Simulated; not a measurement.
# C5H2BrNSe: results and run times by method

C5H2BrNSe (SMILES N#Cc1cc[se]c1Br) has 10 atoms, and is taken here as neutral and with spin multiplicity 1. A run at the CCSD(T)/def2-SVP level (158 basis functions) took 3.4 min, on 2 threads of an Intel Xeon at 2.5 GHz (Skylake/Cascade Lake).

Neighbour distances include: C–Br 1.87 Å, C–Se 1.87 Å, C–N 1.16 Å, C–C 1.36 to 1.44 Å. Single points, run with an electronic-structure code. Each one ran with 2 threads of an Intel Xeon at 2.5 GHz (Skylake/Cascade Lake).
- MP2 (def2-TZVPP, 310 functions; 24 frozen orbitals): 59 s; energy −5218.76663 hartree, correlation energy −1.51347 hartree
- CCSD(T) (def2-SVP, 158 functions; 24 frozen orbitals): 3.4 min; energy −5217.69105 hartree, correlation energy −1.32996 hartree

No cost ratio is given, since the runs differ in settings.

Another geometry was used too. Neighbour distances include: C–Br 1.88 Å, C–Se 1.86 Å, C–N 1.15 Å, C–C 1.35 to 1.43 Å. Single point, computed with an electronic-structure code. Settings: def2-SVP (158 functions); no search from other starts. r²SCAN-D4 took 6.6 s on 2 threads of an Intel Xeon at 2.5 GHz (Skylake/Cascade Lake). Result: energy −5221.21677 hartree, HOMO–LUMO gap 3.92 eV.

The CCSD(T)/def2-SVP run was launched with `dft run input.yaml --threads 2 --pin off --max-ram 5220MiB --events-out events.jsonl --progress --plain --runs-dir runs`.

Each time is the wall time of a single run on a shared host, where other jobs can slow it. The program was a development build of December 2026, and later builds may differ in speed. Unless noted, its times include a search for a lower state from other starts. The results hold for the settings shown, and need not be converged.
